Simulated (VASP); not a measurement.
# Fe2AsS3: results and run times by method

The system is a crystal of composition Fe2AsS3. A run at the r²SCAN level (6 atoms, 6×8×6 k mesh) finished in 26 min in VASP, with 1 MPI rank on an Intel Xeon.

Cell: 6 atoms, space group Pm, edges of 4.674, 3.320 and 5.567 Å, angles of 90°, 92.4° and 90°, 14.39 Å³ per atom. Single points with forces, stress and populations, run with VASP 6.6.1. Settings: spin-polarised.

| Method | Basis | k mesh | Gap (eV) | Pressure (GPa) | Largest force (eV/Å) | Net moment (μB) | Wall time | Hardware | Notes |
| --- | --- | --- | --- | --- | --- | --- | --- | --- | --- |
| PBE | PAW (As, Fe, S), 520 eV | 4×6×4 | none | −0.2 | 0.090 | 0.83 | 3.6 min | 1 MPI rank, Intel Xeon Platinum 8488C (Sapphire Rapids) | also fields on a grid |
| r²SCAN | PAW (As, Fe, S), 660 eV | 6×8×6 | none | −1.5 | 0.316 | 0.90 | 26 min | 1 MPI rank, Intel Xeon |  |

No cost ratio is given, since the runs differ in hardware and settings. The time of r²SCAN includes a first step with PBE, which took 8.3 min. A busy host probably lengthened the run of PBE.

Each step of the r²SCAN run was launched with `mpirun -np 1 vasp_std > vasp.out`.

Times are wall-clock times, each measured once on a host shared with other jobs, which makes it rough. The results hold for the settings shown, and need not be converged.
